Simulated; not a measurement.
# C5H11BO: results and run times by method

C5H11BO (SMILES BC1CC(C)CO1) has 18 atoms, and is taken here as neutral and with spin multiplicity 1. A run at the r²SCAN-D4/def2-SVP level (153 basis functions) finished in 6.9 s, on 2 threads of an Arm Neoverse N1. Every run below took under ten seconds.

Neighbour distances include: C–O 1.41 to 1.42 Å, C–C 1.52 to 1.55 Å, B–C 1.57 Å, C–H 1.09 to 1.11 Å. Single points, computed with an electronic-structure code. Hardware for each run: 2 threads of an Arm Neoverse N1.

| Method | Basis | Energy (hartree) | HOMO–LUMO gap (eV) | Wall time | Notes |
| --- | --- | --- | --- | --- | --- |
| r²SCAN-D4 | def2-SVP (153 functions) | −296.78310 | 3.87 | 6.9 s | no search from other starts |
| HF | STO-3G (46 functions) | −291.66786 | – | 0.57 s |  |

No ratio is drawn from the two times, since the runs differ in settings.

The r²SCAN-D4/def2-SVP run was launched with `dft run input.yaml --threads 2 --pin off --max-ram 5220MiB --events-out events.jsonl --progress --plain --runs-dir runs`.

Times are wall-clock times, each measured once on a host shared with other jobs, which makes it rough. The program was a development build of December 2026, and later builds may differ in speed. Unless noted, its times include a search for a lower state from other starts. The results hold for the settings shown, and need not be converged.
